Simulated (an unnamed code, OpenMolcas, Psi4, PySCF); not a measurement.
# How long does CCSD(T) take for CH3ClMg?

CH3ClMg has 6 atoms, and is taken here as neutral and with spin multiplicity 1. A run at the CCSD(T)/def2-TZVPP level (147 basis functions) needed 1.7 min in PySCF, on 1 thread of an AMD EPYC 9R45 (Zen 5).

Neighbour distances: Mg–Cl 2.19 Å, Mg–C 2.07 Å, C–H 1.09 Å. Single points, computed with the unnamed code. Settings: no search from other starts. Hardware for each run: 4 threads of an Intel Xeon at 2.5 GHz.

| Method | Basis | Energy (hartree) | Correlation energy (hartree) | HOMO–LUMO gap (eV) | Dipole (D) | Notes |
| --- | --- | --- | --- | --- | --- | --- |
| LDA | def2-TZVP (118 functions) | −697.45957 | – | 4.67 | – | started from an earlier run |
| PBE-D4 | def2-TZVP (118 functions) | −699.91723 | – | 4.68 | 2.17 | started from an earlier run; also forces |
| r²SCAN-D4 | def2-TZVP (118 functions) | −700.20631 | – | 5.31 | – | started from an earlier run |
| HF | def2-TZVP (118 functions) | −698.82384 | – | 11.42 | – | started from an earlier run |
| HSE06-D4 | def2-TZVP (118 functions) | −699.96569 | – | 5.80 | – | started from an earlier run |
| r²SCAN0-D4 | def2-TZVP (118 functions) | −700.19493 | – | 6.93 | – | started from an earlier run |
| r²SCANh-D4 | def2-TZVP (118 functions) | −700.20157 | – | 5.96 | – | started from an earlier run |
| B2GP-PLYP | 6-31G (41 functions) | −699.71920 | – | – | – | 7 frozen orbitals |
| MP2 | def2-TZVP (118 functions) | −699.38339 | −0.55954 | – | – | 7 frozen orbitals; started from an earlier run |
| RPA@PBE | def2-TZVP (118 functions) | −699.70833 | −0.91020 | – | – | 7 frozen orbitals; started from an earlier run |
| CCSD(T) | def2-TZVPD (145 functions) | −699.44621 | −0.62148 | – | – | 7 frozen orbitals; started from an earlier run |

No ratio to PBE-D4/def2-TZVP is drawn for the higher levels, since the runs differ in settings.

Neighbour distances: Mg–Cl 2.19 Å, Mg–C 2.07 Å, C–H 1.09 Å. Single points, computed with PySCF 2.14.0. Settings: def2-TZVPP (147 functions); density fitting. Each run used 1 thread of an AMD EPYC 9R45 (Zen 5).

| Method | Energy (hartree) | Correlation energy (hartree) | HOMO–LUMO gap (eV) | Dipole (D) | Wall time | Notes |
| --- | --- | --- | --- | --- | --- | --- |
| PBE-D4 | −699.91848 | – | 4.67 | 2.17 | 6.0 s |  |
| r²SCAN-D4 | −700.20769 | – | 5.29 | 2.13 | 8.4 s |  |
| ωB97M-V | −700.22894 | – | 10.00 | 2.11 | 31 s |  |
| B2PLYP | −700.05636 | – | – | – | 4.5 s | 7 frozen orbitals |
| CCSD(T) | −699.45277 | −0.62781 | – | – | 1.7 min | 7 frozen orbitals |

At the same numerical settings on the same kind of machine, ωB97M-V took about 5.2 times as long as PBE-D4, B2PLYP about 0.75 times and CCSD(T) about 17 times. A ratio under one can come from fewer iterations or a quieter host.

Another geometry was used too. Neighbour distances: Mg–Cl 2.15 Å, Mg–C 2.09 Å, C–H 1.09 Å. Single points, computed with OpenMolcas 26.06. Each one ran with 1 thread of an Intel Xeon 6975P-C (Granite Rapids).

| Method | Basis | Energy (hartree) | Correlation energy (hartree) | HOMO–LUMO gap (eV) | Dipole (D) | Notes |
| --- | --- | --- | --- | --- | --- | --- |
| TPSS | aug-cc-pVDZ (104 functions) | −700.31412 | – | 4.79 | 1.96 | also forces |
| HF | def2-SVP (65 functions) | −698.55171 | – | 11.35 | 1.84 | also forces |
| PBE0 | def2-SVP (65 functions) | −699.70581 | – | 6.55 | 1.92 | also forces |
| MP2 | 6-31G (41 functions) | −698.88329 | −0.15335 | – | – | 7 frozen orbitals |
| CCSD(T) | 6-31G** (65 functions) | −699.11699 | −0.35034 | – | – | 7 frozen orbitals |

No ratio to TPSS/aug-cc-pVDZ is drawn for PBE0/def2-SVP, MP2/6-31G or CCSD(T)/6-31G**, since the runs differ in settings.

Neighbour distances: Mg–Cl 2.19 Å, Mg–C 2.07 Å, C–H 1.09 Å. Single points, run with Psi4 1.11. Settings: density fitting.

| Method | Basis | Energy (hartree) | Correlation energy (hartree) | HOMO–LUMO gap (eV) | Dipole (D) | Notes |
| --- | --- | --- | --- | --- | --- | --- |
| PBE-D4 | def2-TZVPP (147 functions) | −699.91848 | – | 4.67 | 2.17 |  |
| r²SCAN-D4 | def2-TZVPP (147 functions) | −700.20760 | – | 5.29 | 2.13 |  |
| ωB97M-V | def2-TZVPP (147 functions) | −700.22885 | – | 10.03 | 2.11 |  |
| MP2 | def2-QZVPP (280 functions) | −699.49271 | −0.64390 | – | – | 7 frozen orbitals; density fitting for correlation |
| CCSD(T) | def2-TZVPP (147 functions) | −699.45277 | −0.62781 | – | – | 7 frozen orbitals; density fitting for correlation |

No ratio to PBE-D4/def2-TZVPP is drawn for the higher levels, since the runs differ in hardware or settings.

The CCSD(T)/def2-TZVPP (PySCF) run was launched with `python input.py`.

Times are wall-clock times, each measured once on a host shared with other jobs, which makes it rough. The unnamed code was a development build of December 2026. Results belong to these settings; their convergence is not shown here.
